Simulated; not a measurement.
# How long does PBE0 take for CH3ClF2O2W?

CH3ClF2O2W (SMILES C[O][W](=[O])([F])([F])[Cl]) has 10 atoms, and is taken here as neutral and with spin multiplicity 3, which need not be its ground state. A run at the PBE0/def2-SVPD level (198 basis functions) finished in 72 s, on 2 threads of an Arm Neoverse V2. Every run below took under five minutes.

Neighbour distances include: W–Cl 2.32 Å, W–F 1.87 Å, W–O 1.68 to 1.84 Å, C–O 1.39 Å. Single point, run with an electronic-structure code. Settings: def2-SVPD (198 functions); unrestricted; core potential. PBE0 took 72 s on 2 threads of an Arm Neoverse V2. Result: energy −916.45373 hartree.

Another geometry was used too. Neighbour distances include: W–Cl 2.28 Å, W–F 1.86 to 1.89 Å, W–O 1.67 to 1.79 Å, C–O 1.41 Å. Single point, computed with an electronic-structure code. Settings: def2-SVP (135 functions); unrestricted; no search from other starts; core potential. r²SCAN-D4 took 10 s on 2 threads of an Arm Neoverse V2. Result: energy −916.82180 hartree.

The PBE0/def2-SVPD run was launched with `dft run input.yaml --threads 2 --pin off --max-ram 6090MiB --events-out events.jsonl --progress --plain --runs-dir runs`.

Each time is the wall time of a single run on a shared host, where other jobs can slow it. The program was a development build of December 2026, and later builds may differ in speed. Unless noted, its times include a search for a lower state from other starts. Results belong to these settings; their convergence is not shown here.
